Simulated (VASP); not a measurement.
# The cost of calculations on PtIn2Te2S2

The system is an interface cell of composition PtIn2Te2S2. A run at the HSE06 level (7 atoms, 6×6×1 k mesh) finished in 66 min in VASP, with 4 MPI ranks on an Intel Xeon Platinum 8375C (Ice Lake).

Cell: 7 atoms, edges of 3.919, 3.919 and 26.180 Å, angles of 90°, 90° and 120°. Single points with forces and stress, run with VASP 6.6.1. Settings: plane waves to 400 eV with PAW (In_d, Pt, S, Te); no spin polarisation.

| Method | k mesh | Gap (eV) | Largest force (eV/Å) | Wall time | Hardware |
| --- | --- | --- | --- | --- | --- |
| PBE | 12×12×1 | 0.42 | 0.116 | 5.5 min | 1 MPI rank, AMD EPYC (Zen 5) |
| HSE06 | 6×6×1 | 0.84 | 0.509 | 66 min | 4 MPI ranks, Intel Xeon Platinum 8375C (Ice Lake) |

No ratio is drawn from the two times, since the runs differ in hardware and settings. The time of HSE06 includes a first step with PBE, which took 59 s.

Each step of the HSE06 run was launched with `mpirun -np 4 vasp_std > vasp.out`.

Each time is the wall time of a single run on a shared host, where other jobs can slow it. Gaps lie between the cell's highest filled and lowest empty level on the k mesh. The results hold for the settings shown, and need not be converged.
